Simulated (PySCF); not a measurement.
# SiBr3: results and run times by method

SiBr3 has 4 atoms, and is taken here as neutral and with spin multiplicity 2. A run at the CCSD(T)/def2-SVPD level (147 basis functions) finished in 3.6 min in PySCF, on 8 threads of an Arm Neoverse V1. Every run below took under five minutes.

Neighbour distances: Si–Br 2.21 Å. Single points, run with PySCF 2.14.0. Settings: unrestricted; density fitting. Each run used 8 threads of an Arm Neoverse V1.

| Method | Basis | Energy (hartree) | Correlation energy (hartree) | Dipole (D) | Wall time | Notes |
| --- | --- | --- | --- | --- | --- | --- |
| PBE-D4 | def2-TZVPPD (219 functions) | −8010.78035 | – | 0.31 | 9.9 s |  |
| SVWN5 | def2-TZVPPD (219 functions) | −8000.30560 | – | 0.31 | 7.2 s |  |
| r²SCAN-D4 | def2-TZVPPD (219 functions) | −8012.01195 | – | 0.38 | 19 s |  |
| B3LYP-D4 | def2-TZVPPD (219 functions) | −8012.18510 | – | 0.44 | 14 s |  |
| PBE0-D4 | def2-TZVPPD (219 functions) | −8011.07153 | – | 0.40 | 2.8 min |  |
| ωB97M-V | def2-TZVPPD (219 functions) | −8011.62803 | – | 0.51 | 33 s |  |
| PBE-QIDH | def2-TZVPPD (219 functions) | −8009.92748 | – | – | 2.1 min | 47 frozen orbitals |
| MP2 | def2-TZVPPD (219 functions) | −8006.88171 | −0.57409 | – | 1.8 min | 47 frozen orbitals |
| CCSD(T) | def2-SVPD (147 functions) | −8005.76334 | −0.50074 | – | 3.6 min | 47 frozen orbitals |

At the same numerical settings on the same kind of machine, ωB97M-V/def2-TZVPPD took about 3.3 times as long as PBE-D4/def2-TZVPPD, PBE-QIDH/def2-TZVPPD about 13 times and MP2/def2-TZVPPD about 11 times. No ratio to PBE-D4/def2-TZVPPD is drawn for CCSD(T)/def2-SVPD, since the runs differ in settings.

The CCSD(T)/def2-SVPD run was launched with `python input.py`.

Times are wall-clock times, each measured once on a host shared with other jobs, which makes it rough. The results hold for the settings shown, and need not be converged.
